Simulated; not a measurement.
C5H3N3O: results and run times by method

C5H3N3O (SMILES N#Cc1[nH]cnc1C=O) has 12 atoms, and is taken here as neutral and with spin multiplicity 1. A run at the CCSD(T)/def2-SVP level (141 basis functions) took 71 s, on 2 threads of an Arm Neoverse V2. Every run below took under five minutes.

Neighbour distances include: C–O 1.21 Å, C–N 1.16 to 1.38 Å, C–C 1.40 to 1.47 Å, N–H 1.01 Å. Single points, computed with an electronic-structure code. Each one ran with 2 threads of an Arm Neoverse V2.

Method   Basis                       Energy (hartree)  Correlation energy (hartree)  Wall time  Notes
MP2      def2-TZVPP (321 functions)  −431.01066        −1.57917                      20 s       9 frozen orbitals
CCSD(T)  def2-SVP (141 functions)    −430.30974        −1.37022                      71 s       9 frozen orbitals

No ratio is drawn from the two times, since the runs differ in settings.

Another geometry was used too. Neighbour distances include: C–O 1.20 Å, C–N 1.15 to 1.37 Å, C–C 1.40 to 1.46 Å, N–H 1.01 Å. Single point, run with an electronic-structure code. Settings: def2-SVP (141 functions); no search from other starts. r²SCAN-D4 took 3.6 s on 2 threads of an Arm Neoverse V2. Result: energy −431.23283 hartree, HOMO–LUMO gap 3.24 eV.

The CCSD(T)/def2-SVP run was launched with:
    dft run input.yaml --threads 2 --pin off --max-ram 5220MiB --events-out events.jsonl --progress --plain --runs-dir runs

Each time is the wall time of a single run on a shared host, where other jobs can slow it. The times of the program are those of a development build of December 2026. Unless noted, its times include a search for a lower state from other starts. Results belong to these settings; their convergence is not shown here.
